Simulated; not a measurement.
# What PBE and B2PLYP cost for WAl4

WAl4 has 5 atoms, and is taken here as neutral and with spin multiplicity 5, which need not be its ground state. A run at the B2PLYP/def2-TZVP level (188 basis functions) needed 16 s, on 4 threads of an Arm Neoverse V2, building on an earlier run. Every run below took under a minute.

Neighbour distances: W–Al 2.47 to 2.62 Å, Al–Al 2.62 to 2.98 Å. Single points, computed with an electronic-structure code. Settings: def2-TZVP (188 functions); unrestricted; no search from other starts; core potential; started from an earlier run. Hardware for each run: 4 threads of an Arm Neoverse V2.

| Method | Energy (hartree) | Wall time | Notes |
| --- | --- | --- | --- |
| BLYP-D4 | −1036.78048 | 5.0 s |  |
| PBE-D4 | −1036.29200 | 5.5 s |  |
| r²SCAN-D4 | −1036.68992 | 33 s |  |
| PBE0-D4 | −1036.30109 | 9.0 s |  |
| B2PLYP | −1036.14110 | 16 s | 20 frozen orbitals |

No ratio to PBE-D4 is drawn for r²SCAN-D4, PBE0-D4 or B2PLYP, because of a start from an earlier run. ⟨S²⟩ of the unrestricted determinant reaches 6.38, against 6.00 for a pure spin state.

The B2PLYP run was launched with `dft run in.yaml --threads 4 --pin off --events-out ev --progress --plain --max-ram 4787MiB`.

Times are wall-clock times, each measured once on a shared host, where other jobs can slow it. The program was a development build of December 2026, and later builds may differ in speed. The results hold for the settings shown, and need not be converged.
